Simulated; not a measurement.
# The cost of calculations on SiH2OCl

SiH2OCl has 5 atoms, and is taken here with a charge of −1 and with spin multiplicity 1. A run at the CCSD(T)/def2-TZVPPD level (173 basis functions) took 32 s, on 2 threads of an Arm Neoverse V1. Every run below took under a minute.

Neighbour distances: Si–Cl 2.27 Å, Si–O 1.73 Å, Si–H 1.54 Å, O–H 0.96 Å. Single points, computed with an electronic-structure code. Settings: def2-TZVPPD (173 functions). Each run used 2 threads of an Arm Neoverse V1.
- PBE-D4: 1.8 s; energy −825.87601 hartree
- r²SCAN-D4: 4.3 s; energy −826.19263 hartree
- B3LYP-D4: 3.1 s; energy −826.33516 hartree
- PBE0-D4: 2.6 s; energy −825.93539 hartree, HOMO–LUMO gap 4.12 eV
- ωB97M-V: 9.5 s; energy −826.22408 hartree
- CCSD(T) (11 frozen orbitals): 32 s; energy −825.22738 hartree, correlation energy −0.62382 hartree

On like hardware and at like settings, r²SCAN-D4 took about 2.4 times as long as PBE-D4, ωB97M-V about 5.3 times and CCSD(T) about 18 times.

The CCSD(T) run was launched with `dft run in.yaml --threads 2 --pin off --events-out ev --progress --plain --max-ram 4352MiB`.

Each time is the wall time of a single run on a host shared with other jobs, which makes it rough. The program was a development build of December 2026, and later builds may differ in speed. Unless noted, its times include a search for a lower state from other starts. Results belong to these settings; their convergence is not shown here.
